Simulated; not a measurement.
# B2SiH2OF: results and run times by method

B2SiH2OF has 7 atoms, and is taken here as neutral and with spin multiplicity 2. A run at the r²SCAN-D4/def2-SVP level (84 basis functions) finished in 9.0 s, on 1 thread of an Arm Neoverse N1. Every run below took under ten seconds.

Neighbour distances include: Si–F 1.62 Å, Si–O 1.63 Å, B–Si 1.90 to 2.29 Å, B–O 1.46 Å. Single points, computed with an electronic-structure code. Settings: unrestricted. Each run used 1 thread of an Arm Neoverse N1.
- r²SCAN-D4 (def2-SVP, 84 functions; no search from other starts): 9.0 s; energy −515.07843 hartree
- HF (STO-3G, 31 functions): 0.49 s; energy −507.35721 hartree

No ratio is drawn from the two times, since the runs differ in settings.

The r²SCAN-D4/def2-SVP run was launched with `dft run input.yaml --threads 1 --pin off --max-ram 2610MiB --events-out events.jsonl --progress --plain --runs-dir runs`.

Each time is the wall time of a single run on a host shared with other jobs, which makes it rough. The times of the program are those of a development build of December 2026. Unless noted, its times include a search for a lower state from other starts. Results belong to these settings; their convergence is not shown here.
